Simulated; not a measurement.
# How long does CCSD(T) take for C3H11BGeO?

C3H11BGeO (SMILES B[O][Ge]([CH3])([CH3])[CH3]) has 17 atoms, and is taken here as neutral and with spin multiplicity 1. A run at the CCSD(T)/def2-SVP level (157 basis functions) finished in 63 s, on 4 threads of an Arm Neoverse V1. Every run below took under five minutes.

Neighbour distances include: Ge–O 1.83 Å, Ge–C 1.95 to 1.96 Å, B–O 1.34 Å, C–H 1.10 Å. Single points, computed with an electronic-structure code. Each one ran with 4 threads of an Arm Neoverse V1.

| Method | Basis | Energy (hartree) | Correlation energy (hartree) | HOMO–LUMO gap (eV) | Dipole (D) | Wall time | Notes |
| --- | --- | --- | --- | --- | --- | --- | --- |
| PBE0 | def2-SVPD (229 functions) | −2297.15418 | – | 7.57 | 2.88 | 8.7 s | also forces |
| MP2 | def2-TZVPP (357 functions) | −2296.23596 | −1.13613 | – | – | 15 s | 14 frozen orbitals |
| CCSD(T) | def2-SVP (157 functions) | −2295.60995 | −1.02913 | – | – | 63 s | 14 frozen orbitals |

No ratio to PBE0/def2-SVPD is drawn for MP2/def2-TZVPP or CCSD(T)/def2-SVP, since the runs differ in settings.

Another geometry was used too. Neighbour distances include: Ge–O 1.79 Å, Ge–C 1.99 to 2.00 Å, B–O 1.32 Å, C–H 1.09 Å. Single point, computed with an electronic-structure code. Settings: def2-SVP (157 functions); no search from other starts. r²SCAN-D4 took 2.7 s on 4 threads of an Arm Neoverse V1. Result: energy −2297.52492 hartree.

The CCSD(T)/def2-SVP run was launched with `dft run input.yaml --threads 4 --pin off --max-ram 7830MiB --events-out events.jsonl --progress --plain --runs-dir runs`.

Each time is the wall time of a single run on a shared host, where other jobs can slow it. The times of the program are those of a development build of December 2026. Unless noted, its times include a search for a lower state from other starts. The results hold for the settings shown, and need not be converged.
